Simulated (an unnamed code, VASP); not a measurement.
# How long does r²SCAN take for MnB?

The system is a crystal of composition MnB. A relaxation of cell and atoms at the r²SCAN level (4 atoms, 16×16×14 k mesh) took 4.9 min in the unnamed code, on 1 thread of an AMD EPYC 9R45 (Zen 5).

Starting cell: 4 atoms, space group Cmcm, edges of 4.159, 4.159 and 2.901 Å, angles of 90°, 90° and 139.1°, 8.21 Å³ per atom. Relaxation of cell and atoms, computed with the unnamed code. Further output: populations. Settings: plane waves to 500 eV with PAW; a 16×16×14 k mesh; spin-polarised. r²SCAN took 4.9 min on 1 thread of an AMD EPYC 9R45 (Zen 5). Result: relaxed volume 8.34 Å³/atom, no gap, net moment 4.18 μB.

Another cell: 4 atoms, space group Cmcm, edges of 4.076, 4.076 and 2.955 Å, angles of 90°, 90° and 137.4°, 8.30 Å³ per atom. Single point with forces, stress and populations, run with VASP 6.6.1. Settings: plane waves to 500 eV with PAW (B, Mn_pv); a 6×6×6 k mesh; spin-polarised; PBE. Result: no gap, pressure 0.0 GPa, largest force 0.010 eV/Å, net moment 3.43 μB.

The r²SCAN run was launched with `dft run input.yaml --threads 1 --pin off --max-ram 2560MiB --backend cpu --events-out ev --progress --plain --runs-dir out`.

Each time is the wall time of a single run on a shared host, where other jobs can slow it. The unnamed code was a development build of December 2026, and later builds may differ in speed. With spin, its times can include a search for a lower state. Some runs may not have reached the lowest state. Results belong to these settings; their convergence is not shown here.
